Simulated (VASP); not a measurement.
# H at 3 levels of theory: results, times and hardware

The system is a crystal of composition H. A relaxation of cell and atoms at the r²SCAN level (1 atom, 10×10×26 k mesh) took 84 s in VASP, with 1 MPI rank on an Intel Xeon Platinum 8488C (Sapphire Rapids).

Starting cell: 1 atom, space group P4/mmm, edges of 2.650, 2.650 and 0.980 Å, angles of 90°, 6.88 Å³ per atom. Relaxations of cell and atoms, computed with VASP 6.6.1. Settings: a 10×10×26 k mesh; no spin polarisation.
- PBE (plane waves to 900 eV with PAW (H_s)): 32 s with 1 MPI rank on an AMD EPYC 9R45 (Zen 5); relaxed volume 11.41 Å³/atom, no gap
- TPSS (plane waves to 600 eV with PAW (H)): 2.8 min with 1 MPI rank on an Intel Xeon Platinum 8488C (Sapphire Rapids); relaxed volume 9.45 Å³/atom, no gap
- r²SCAN (plane waves to 600 eV with PAW (H)): 84 s with 1 MPI rank on an Intel Xeon Platinum 8488C (Sapphire Rapids); relaxed volume 7.83 Å³/atom, no gap

No ratio to PBE is drawn for TPSS or r²SCAN, since the runs differ in hardware and settings.

The r²SCAN run was launched with `mpirun -np 1 vasp_std > vasp.out`.

Each time is the wall time of a single run on a host shared with other jobs, which makes it rough. The results hold for the settings shown, and need not be converged.
